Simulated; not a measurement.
# What HF and r²SCAN cost for C9H6N2

C9H6N2 (SMILES Cc1ccc(C#N)cc1C#N) has 17 atoms, and is taken here as neutral and with spin multiplicity 1. A run at the r²SCAN-D4/def2-SVP level (184 basis functions) took 0.86 s, on 8 threads of an Intel Xeon 6975P-C (Granite Rapids). Every run below took under ten seconds.

Neighbour distances: C–N 1.15 Å, C–C 1.38 to 1.49 Å, C–H 1.08 to 1.09 Å. Single points, computed with an electronic-structure code. Each one ran with 8 threads of an Intel Xeon 6975P-C (Granite Rapids).

| Method | Basis | Energy (hartree) | HOMO–LUMO gap (eV) | Wall time | Notes |
| --- | --- | --- | --- | --- | --- |
| r²SCAN-D4 | def2-SVP (184 functions) | −455.44740 | 4.31 | 0.86 s | no search from other starts |
| HF | STO-3G (61 functions) | −447.57465 | – | 0.16 s |  |

No cost ratio is given, since the runs differ in settings.

The r²SCAN-D4/def2-SVP run was launched with `dft run input.yaml --threads 8 --pin off --max-ram 20880MiB --events-out events.jsonl --progress --plain --runs-dir runs`.

Times are wall-clock times, each measured once on a shared host, where other jobs can slow it. The program was a development build of December 2026, and later builds may differ in speed. Unless noted, its times include a search for a lower state from other starts. Results belong to these settings; their convergence is not shown here.
